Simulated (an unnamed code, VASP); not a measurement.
How long does r²SCAN take for HfAl?

The system is a crystal of composition HfAl. A run at the r²SCAN level (8 atoms, 7×7×7 k mesh) needed 4.6 min in VASP, with 1 MPI rank on an Intel Xeon Platinum 8559C (Emerald Rapids).

Starting cell: 8 atoms, space group P2_13, edges of 5.240 Å, angles of 90°, 17.99 Å³ per atom. Relaxation of cell and atoms, run with the unnamed code. Settings: plane waves to 420 eV with PAW; a 4×4×4 k mesh; no spin polarisation; PBE. Result: relaxed volume 19.79 Å³/atom, no gap.

Another cell: 8 atoms, space group P2_13, edges of 5.094 Å, angles of 90°, 16.52 Å³ per atom. Single point with forces, stress and fields on a grid, computed with VASP 6.6.1. Settings: plane waves to 550 eV with PAW (Al, Hf_pv); a 7×7×7 k mesh; no spin polarisation. r²SCAN took 4.6 min with 1 MPI rank on an Intel Xeon Platinum 8559C (Emerald Rapids). Result: no gap, pressure 24.6 GPa, largest force 0.863 eV/Å.

The forces show that the atoms are well away from equilibrium. The time of r²SCAN includes a first step with PBE, which took 65 s.

Each step of the r²SCAN run was launched with:
    mpirun -np 1 vasp_std > vasp.out

Times are wall-clock times, each measured once on a shared host, where other jobs can slow it. Results belong to these settings; their convergence is not shown here.
